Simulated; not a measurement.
# The cost of calculations on CH6AsNOSi

CH6AsNOSi (SMILES N[SiH]([AsH2])C=O) has 11 atoms, and is taken here as neutral and with spin multiplicity 1. A geometry optimisation at the PBE0-D4/def2-SVP level (122 basis functions) finished in 2.4 min, on 1 thread of an Arm Neoverse V2. Every run below took under five minutes.

Neighbour distances at the start include: Si–As 2.39 Å, Si–N 1.74 Å, Si–C 1.95 Å, C–O 1.22 Å. Geometry optimisations, computed with an electronic-structure code. Settings: def2-SVP (122 functions).

| Method | Energy (hartree) | Dipole (D) | Wall time | Hardware |
| --- | --- | --- | --- | --- |
| HF | −2693.31351 | 1.77 | 1.9 min | 1 thread, Arm Neoverse V1 |
| PBE0-D4 | −2695.99279 | 1.50 | 2.4 min | 1 thread, Arm Neoverse V2 |

No ratio is drawn from the two times, since the runs differ in hardware.

The PBE0-D4 run was launched with `dft run input.yaml --threads 1 --pin off --max-ram 2560MiB --backend cpu --events-out ev --progress --plain --runs-dir out`.

Times are wall-clock times, each measured once on a shared host, where other jobs can slow it. The times of the program are those of a development build of December 2026. Unless noted, its times include a search for a lower state from other starts. Results belong to these settings; their convergence is not shown here.
